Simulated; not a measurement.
# Timings for SnGeH6O: HF and r²SCAN

SnGeH6O (SMILES [GeH2-][OH+][SnH3]) has 9 atoms, and is taken here as neutral and with spin multiplicity 1. A run at the r²SCAN-D4/def2-SVP level (102 basis functions) took 0.86 s, on 2 threads of an Intel Xeon 6975P-C (Granite Rapids).

Neighbour distances include: Sn–O 2.04 Å, Ge–O 2.28 Å, Sn–H 1.65 to 1.69 Å, Ge–H 1.64 to 1.70 Å. Single points, run with an electronic-structure code. Each one ran with 2 threads of an Intel Xeon 6975P-C (Granite Rapids).
- r²SCAN-D4 (def2-SVP, 102 functions; no search from other starts; core potential): 0.86 s; energy −2369.78279 hartree, HOMO–LUMO gap 3.26 eV
- HF (STO-3G, 56 functions): 0.34 s; energy −8092.31144 hartree

No cost ratio is given, since the runs differ in settings.

The r²SCAN-D4/def2-SVP run was launched with `dft run input.yaml --threads 2 --pin off --max-ram 4350MiB --events-out events.jsonl --progress --plain --runs-dir runs`.

Each time is the wall time of a single run on a host shared with other jobs, which makes it rough. The times of the program are those of a development build of December 2026. Unless noted, its times include a search for a lower state from other starts. The results hold for the settings shown, and need not be converged.
